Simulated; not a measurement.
# The cost of calculations on Ge17Si7O48

The system is a periodic cell of composition Ge17Si7O48. A run at the HSE06 level (72 atoms, 1×1×1 k mesh) finished in 4.7 min, on 7 threads of an Arm Neoverse V2.

Starting cell: 72 atoms, space group P1, edges of 9.957, 9.957 and 11.226 Å, angles of 90°, 90° and 120°, 13.39 Å³ per atom. Relaxation of the atoms and part of the cell, run with an electronic-structure code. Further output: populations. Settings: plane waves to 420 eV with PAW; a 1×1×1 shifted k mesh; no spin polarisation. PBEsol took 53 s on 7 threads of an Arm Neoverse V2. Result: relaxed volume 13.35 Å³/atom, gap 4.75 eV.

Another cell: 72 atoms, space group P1, edges of 9.967, 9.941 and 11.203 Å, angles of 90°, 90° and 120°, 13.35 Å³ per atom. Single point with forces, populations and analysis of states, run with an electronic-structure code. Settings: plane waves to 420 eV with PAW; a 1×1×1 k mesh; no spin polarisation. HSE06 took 4.7 min on 7 threads of an Arm Neoverse V2. Result: gap 5.73 eV, largest force 0.456 eV/Å.

Times are wall-clock times, each measured once on a shared host, where other jobs can slow it. The program was a development build of December 2026, and later builds may differ in speed. Gaps are read on the k mesh, which can miss the band edges. The 1×1×1 mesh is coarse, and a denser one would cost more. The results hold for the settings shown, and need not be converged.
